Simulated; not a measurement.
# C3H9ClGaN: results and run times by method

C3H9ClGaN (SMILES CC[N](C)[GaH][Cl]) has 15 atoms, and is taken here as neutral and with spin multiplicity 1. A run at the CCSD(T)/def2-TZVPP level (340 basis functions) took 18 s, on one NVIDIA H100 GPU and 2 threads of an AMD EPYC 7R13 (Zen 3). Every run below took under a minute.

Neighbour distances include: Ga–Cl 2.15 Å, Ga–N 1.81 Å, C–N 1.44 to 1.45 Å, C–C 1.52 Å. Single points, run with an electronic-structure code. Each one ran with one NVIDIA H100 GPU and 2 threads of an AMD EPYC 7R13 (Zen 3).

| Method | Basis | Energy (hartree) | Correlation energy (hartree) | HOMO–LUMO gap (eV) | Dipole (D) | Wall time | Notes |
| --- | --- | --- | --- | --- | --- | --- | --- |
| PBE-D4 | def2-TZVPP (340 functions) | −2558.97889 | – | 3.89 | 2.61 | 13 s | also forces |
| r²SCAN-D4 | def2-TZVPP (340 functions) | −2559.54330 | – | 4.33 | 2.66 | 14 s | also forces |
| B3LYP-D4 | def2-TZVPP (340 functions) | −2559.78066 | – | 5.39 | 2.58 | 14 s | also forces |
| PBE0-D4 | def2-TZVPP (340 functions) | −2559.08087 | – | 5.84 | – | 11 s |  |
| ωB97X-V | def2-TZVPP (340 functions) | −2559.39325 | – | 10.05 | – | 17 s |  |
| B2PLYP | def2-TZVPP (340 functions) | −2559.03274 | – | – | – | 9.5 s | 18 frozen orbitals |
| MP2 | def2-QZVPP (657 functions) | −2557.71857 | −1.47244 | – | – | 13 s | 18 frozen orbitals |
| CCSD(T) | def2-TZVPP (340 functions) | −2557.44428 | −1.25968 | – | – | 18 s | 18 frozen orbitals |

No ratio to PBE-D4/def2-TZVPP is drawn for the higher levels, because of different settings or a GPU on a shared host.

The CCSD(T)/def2-TZVPP run was launched with `dft run in.yaml --threads 2 --pin off --events-out ev --progress --plain --max-ram 32768MiB --backend cuda --devices 0, --max-vram 18GiB`.

Each time is the wall time of a single run on a shared host, where other jobs can slow it. Other jobs may have used the GPU too. The program was a development build of December 2026, and later builds may differ in speed. Unless noted, its times include a search for a lower state from other starts. The results hold for the settings shown, and need not be converged.
